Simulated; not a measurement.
# The cost of calculations on CH4InS

CH4InS has 7 atoms, and is taken here with a charge of +1 and with spin multiplicity 1. A run at the CCSD(T)/def2-SVPD level (111 basis functions) took 53 s, on 1 thread of an Arm Neoverse V2.

Neighbour distances: In–S 2.44 Å, In–C 2.20 Å, S–H 1.35 Å, C–H 1.09 Å. Single points, computed with an electronic-structure code. Settings: def2-SVPD (111 functions); core potential. Each run used 1 thread of an Arm Neoverse V2.

| Method | Energy (hartree) | Correlation energy (hartree) | HOMO–LUMO gap (eV) | Wall time | Notes |
| --- | --- | --- | --- | --- | --- |
| PBE | −628.18569 | – | 1.00 | 9.9 s |  |
| revPBE | −628.38633 | – | 1.03 | 9.6 s |  |
| r²SCAN | −628.42763 | – | 1.33 | 20 s |  |
| HF | −626.53358 | – | 8.31 | 5.4 s |  |
| MP2 | −626.90127 | −0.36769 | – | 6.3 s | 10 frozen orbitals |
| CCSD(T) | −626.95766 | −0.42407 | – | 53 s | 10 frozen orbitals |

With matching settings and hardware, MP2 took about 1.2 times as long as HF. No ratio to HF is drawn for CCSD(T), since the runs differ in settings. MP2 gives 87 % of the correlation energy of CCSD(T).

The CCSD(T) run was launched with `dft run input.yaml --threads 1 --pin off --max-ram 2610MiB --events-out events.jsonl --progress --plain --runs-dir runs`.

Each time is the wall time of a single run on a shared host, where other jobs can slow it. The program was a development build of December 2026, and later builds may differ in speed. Unless noted, its times include a search for a lower state from other starts. The results hold for the settings shown, and need not be converged.
